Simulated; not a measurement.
# C6H4BCl at 3 levels of theory: results, times and hardware

C6H4BCl (SMILES C#CC1=CB(Cl)C=C1) has 12 atoms, and is taken here as neutral and with spin multiplicity 1. A run at the CCSD(T)/def2-SVP level (136 basis functions) finished in 14 s, on 2 threads of an Intel Xeon 6975P-C (Granite Rapids). Every run below took under a minute.

Neighbour distances: B–Cl 1.74 Å, C–C 1.22 to 1.52 Å, B–C 1.57 Å, C–H 1.07 to 1.09 Å. Single points, run with an electronic-structure code. Each run used 2 threads of an Intel Xeon 6975P-C (Granite Rapids).

| Method | Basis | Energy (hartree) | Correlation energy (hartree) | Wall time | Notes |
| --- | --- | --- | --- | --- | --- |
| MP2 | def2-TZVPP (315 functions) | −714.95648 | −1.19230 | 10 s | 12 frozen orbitals |
| CCSD(T) | def2-SVP (136 functions) | −714.39278 | −1.06230 | 14 s | 12 frozen orbitals |

No cost ratio is given, since the runs differ in settings.

Another geometry was used too. Neighbour distances: B–Cl 1.69 Å, C–C 1.20 to 1.49 Å, B–C 1.56 to 1.58 Å, C–H 1.05 to 1.08 Å. Single point, run with an electronic-structure code. Settings: def2-SVP (136 functions); no search from other starts. r²SCAN-D4 took 1.7 s on 2 threads of an Intel Xeon 6975P-C (Granite Rapids). Result: energy −715.50853 hartree, HOMO–LUMO gap 2.01 eV.

The CCSD(T)/def2-SVP run was launched with `dft run input.yaml --threads 2 --pin off --max-ram 5220MiB --events-out events.jsonl --progress --plain --runs-dir runs`.

Each time is the wall time of a single run on a shared host, where other jobs can slow it. The times of the program are those of a development build of December 2026. Unless noted, its times include a search for a lower state from other starts. The results hold for the settings shown, and need not be converged.
